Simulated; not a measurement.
# Timings for C4H9BO: r²SCAN, CCSD(T) and more

C4H9BO (SMILES BC1CC(C)O1) has 15 atoms, and is taken here as neutral and with spin multiplicity 1. A run at the CCSD(T)/def2-SVP level (129 basis functions) needed 32 s, on 2 threads of an Arm Neoverse V2.

Neighbour distances include: C–O 1.45 Å, C–C 1.52 to 1.58 Å, B–C 1.53 Å, C–H 1.11 to 1.12 Å. Single points, computed with an electronic-structure code. Hardware for each run: 2 threads of an Arm Neoverse V2.

| Method | Basis | Energy (hartree) | Correlation energy (hartree) | Wall time | Notes |
| --- | --- | --- | --- | --- | --- |
| MP2 | def2-TZVPP (312 functions) | −257.30298 | −1.02057 | 12 s | 6 frozen orbitals |
| CCSD(T) | def2-SVP (129 functions) | −256.91487 | −0.92090 | 32 s | 6 frozen orbitals |

No cost ratio is given, since the runs differ in settings.

Another geometry was used too. Neighbour distances include: C–O 1.43 to 1.45 Å, C–C 1.52 to 1.55 Å, B–C 1.57 Å, C–H 1.09 to 1.10 Å. Single point, run with an electronic-structure code. Settings: def2-SVP (129 functions); no search from other starts. r²SCAN-D4 took 2.5 s on 2 threads of an Arm Neoverse V2. Result: energy −257.49646 hartree, HOMO–LUMO gap 3.43 eV.

The CCSD(T)/def2-SVP run was launched with `dft run input.yaml --threads 2 --pin off --max-ram 5220MiB --events-out events.jsonl --progress --plain --runs-dir runs`.

Times are wall-clock times, each measured once on a shared host, where other jobs can slow it. The times of the program are those of a development build of December 2026. Unless noted, its times include a search for a lower state from other starts. The results hold for the settings shown, and need not be converged.
